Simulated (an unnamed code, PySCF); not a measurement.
# How long does CCSD(T) take for PF4?

PF4 has 5 atoms, and is taken here as neutral and with spin multiplicity 2. A run at the CCSD(T)/def2-SVP level (74 basis functions) finished in 10 s in the unnamed code, on 1 thread of an Arm Neoverse V1.

Neighbour distances: P–F 1.58 to 1.63 Å. Single points, run with the unnamed code. Settings: def2-SVP (74 functions); unrestricted. Hardware for each run: 1 thread of an Arm Neoverse V1.

| Method | Energy (hartree) | Correlation energy (hartree) | Wall time | Notes |
| --- | --- | --- | --- | --- |
| PBE | −739.82641 | – | 2.6 s |  |
| SVWN5 | −736.59450 | – | 1.3 s |  |
| r²SCAN | −740.16664 | – | 6.9 s |  |
| HF | −738.10315 | – | 0.93 s |  |
| B3LYP | −740.35973 | – | 3.6 s |  |
| PBE0-D4 | −739.84861 | – | 3.6 s |  |
| ωB97M-V | −740.23502 | – | 16 s |  |
| B2PLYP | −739.92725 | – | 4.8 s | 9 frozen orbitals |
| MP2 | −738.95685 | −0.85370 | 1.2 s | 9 frozen orbitals |
| RPA@PBE | −739.28756 | −1.24565 | 3.9 s | 9 frozen orbitals |
| CCSD(T) | −738.98071 | −0.87756 | 10 s | 9 frozen orbitals |

No ratio to PBE is drawn for the higher levels, because of different settings or searches for a lower state. MP2 gives 97 % of the correlation energy of CCSD(T).

Another geometry was used too. Neighbour distances: P–F 1.55 to 1.60 Å. Single points, computed with PySCF 2.14.0. Settings: unrestricted; density fitting. Hardware for each run: 4 threads of an Intel Xeon Platinum 8488C (Sapphire Rapids).

| Method | Basis | Energy (hartree) | Correlation energy (hartree) | Dipole (D) | Notes |
| --- | --- | --- | --- | --- | --- |
| PBE-D4 | def2-TZVPP (166 functions) | −740.48177 | – | 0.40 |  |
| r²SCAN-D4 | def2-TZVPP (166 functions) | −740.82905 | – | 0.46 |  |
| PBE0-D4 | def2-TZVPP (166 functions) | −740.50250 | – | 0.52 |  |
| PBE-QIDH | def2-TZVPP (166 functions) | −740.36987 | – | – | 9 frozen orbitals |
| MP2 | def2-TZVPP (166 functions) | −739.91598 | −1.13769 | – | 9 frozen orbitals |
| CCSD(T) | def2-SVP (74 functions) | −738.97873 | −0.87285 | – | 9 frozen orbitals |

The CCSD(T)/def2-SVP (unnamed code) run was launched with `dft run run.yaml --threads 1 --pin off --max-ram 3480MiB --events-out events.jsonl --progress --plain --runs-dir runs`.

Each time is the wall time of a single run on a shared host, where other jobs can slow it. The unnamed code was a development build of December 2026, and later builds may differ in speed. Unless noted, its times include a search for a lower state from other starts. Results belong to these settings; their convergence is not shown here.
